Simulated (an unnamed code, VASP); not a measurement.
# The cost of calculations on LiBa2P2

The system is a crystal of composition LiBa2P2. A relaxation of cell and atoms at the r²SCAN level (5 atoms, 8×8×8 k mesh) finished in 33 s in the unnamed code, on 1 thread of an AMD EPYC 9R45 (Zen 5).

Starting cell: 5 atoms, space group I4/mmm, edges of 5.926 Å, angles of 114.7°, 114.7° and 99.5°, 31.32 Å³ per atom. Relaxation of cell and atoms, run with the unnamed code. Further output: fields on a grid. Settings: plane waves to 500 eV with PAW; an 8×8×8 k mesh; no spin polarisation. r²SCAN took 33 s on 1 thread of an AMD EPYC 9R45 (Zen 5). Result: relaxed volume 31.48 Å³/atom, no gap.

Starting cell: 5 atoms, space group I4/mmm, edges of 5.825 Å, angles of 115°, 115° and 98.9°, 29.68 Å³ per atom. Relaxation of cell and atoms, computed with VASP 6.6.1. Settings: plane waves to 750 eV with PAW (Ba_sv, Li_sv, P); an 8×8×8 k mesh; no spin polarisation; PBEsol. Result: relaxed volume 30.08 Å³/atom, no gap.

A busy host probably lengthened the run of PBEsol.

The r²SCAN run was launched with `dft run input.yaml --threads 1 --pin off --max-ram 2560MiB --backend cpu --events-out ev --progress --plain --runs-dir out`.

Each time is the wall time of a single run on a shared host, where other jobs can slow it. The times of the unnamed code are those of a development build of December 2026. The results hold for the settings shown, and need not be converged.
